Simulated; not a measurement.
How long does CCSD(T) take for CH7BSn?

CH7BSn has 10 atoms, and is taken here as neutral and with spin multiplicity 1. A run at the CCSD(T)/def2-TZVPP level (210 basis functions) needed 1.9 min, on 2 threads of an Arm Neoverse V1. Every run below took under five minutes.

Neighbour distances include: Sn–C 2.21 Å, B–Sn 2.77 Å, B–C 1.51 Å, Sn–H 1.70 to 1.71 Å. Single points, run with an electronic-structure code. Each one ran with 2 threads of an Arm Neoverse V1.

Method      Basis                       Energy (hartree)  Correlation energy (hartree)  HOMO–LUMO gap (eV)  Dipole (D)  Wall time  Notes
LDA         def2-TZVPP (210 functions)  −280.38934        –                             5.31                –           1.6 s      core potential
BLYP-D4     def2-TZVPP (210 functions)  −281.35416        –                             5.35                –           2.7 s      core potential
B97M-V      def2-TZVPP (210 functions)  −281.46606        –                             5.93                –           12 s       core potential
r²SCAN-D4   def2-TZVPP (210 functions)  −281.48126        –                             5.96                1.37        5.5 s      core potential; also forces
HSE06-D4    def2-TZVPP (210 functions)  −281.35717        –                             6.65                –           3.7 s      core potential
PBE0-D4     def2-TZVPP (210 functions)  −281.36461        –                             7.42                –           3.3 s      core potential
r²SCANh-D4  def2-TZVPP (210 functions)  −281.46897        –                             6.69                –           5.5 s      core potential
B2PLYP      def2-TZVPP (210 functions)  −281.16367        –                             –                   –           6.5 s      6 frozen orbitals; core potential
MP2         def2-QZVPP (406 functions)  −280.82239        −0.85583                      –                   –           23 s       6 frozen orbitals; core potential
RPA@PBE     def2-TZVPP (210 functions)  −280.95209        −1.03146                      –                   –           6.5 s      6 frozen orbitals; core potential
CCSD(T)     def2-TZVPP (210 functions)  −280.64400        −0.68262                      –                   –           1.9 min    6 frozen orbitals; core potential
CCSDT       STO-3G (44 functions)       −6029.32923       −0.17950                      –                   –           3.3 s      20 frozen orbitals

On like hardware and at like settings, B2PLYP/def2-TZVPP took about 4.2 times as long as LDA/def2-TZVPP, RPA@PBE/def2-TZVPP about 4.2 times and CCSD(T)/def2-TZVPP about 72 times. No ratio to LDA/def2-TZVPP is drawn for r²SCAN-D4/def2-TZVPP, MP2/def2-QZVPP or CCSDT/STO-3G, since the runs differ in settings.

The CCSD(T)/def2-TZVPP run was launched with:
    dft run in.yaml --threads 2 --pin off --events-out ev --progress --plain --max-ram 4352MiB

Each time is the wall time of a single run on a shared host, where other jobs can slow it. The times of the program are those of a development build of December 2026. Unless noted, its times include a search for a lower state from other starts. Results belong to these settings; their convergence is not shown here.
